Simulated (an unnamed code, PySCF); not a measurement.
# C5H11F: results and run times by method

C5H11F (SMILES CC(C)C(C)F) has 17 atoms, and is taken here as neutral and with spin multiplicity 1. A run at the CCSD(T)/def2-SVP level (139 basis functions) finished in 44 s in the unnamed code, on 2 threads of an Arm Neoverse V2.

Neighbour distances: C–F 1.39 Å, C–C 1.51 to 1.53 Å, C–H 1.10 to 1.11 Å. Single points, computed with the unnamed code. Each one ran with 2 threads of an Arm Neoverse V2.

| Method | Basis | Energy (hartree) | Correlation energy (hartree) | Wall time | Notes |
| --- | --- | --- | --- | --- | --- |
| MP2 | def2-TZVPP (340 functions) | −296.43767 | −1.13077 | 13 s | 6 frozen orbitals |
| CCSD(T) | def2-SVP (139 functions) | −295.97554 | −1.00545 | 44 s | 6 frozen orbitals |

No ratio is drawn from the two times, since the runs differ in settings.

Another geometry was used too. Neighbour distances: C–F 1.39 Å, C–C 1.52 to 1.54 Å, C–H 1.08 to 1.10 Å. NMR calculation, run with PySCF 2.14.0 (with in-house routines). Settings: pcSseg-1 (157 functions); density fitting; PBE0. Result: mean C shielding 145.9 ppm, mean H shielding 30.26 ppm, HOMO–LUMO gap 10.25 eV.

Another geometry was used too. Neighbour distances: C–F 1.39 Å, C–C 1.52 to 1.54 Å, C–H 1.09 to 1.10 Å. Single point, computed with the unnamed code. Settings: def2-SVP (139 functions); no search from other starts. r²SCAN-D4 took 2.7 s on 2 threads of an Arm Neoverse V2. Result: energy −296.61366 hartree.

The CCSD(T)/def2-SVP run was launched with `dft run input.yaml --threads 2 --pin off --max-ram 4350MiB --events-out events.jsonl --progress --plain --runs-dir runs`.

Each time is the wall time of a single run on a host shared with other jobs, which makes it rough. The times of the unnamed code are those of a development build of December 2026. Unless noted, its times include a search for a lower state from other starts. The results hold for the settings shown, and need not be converged.
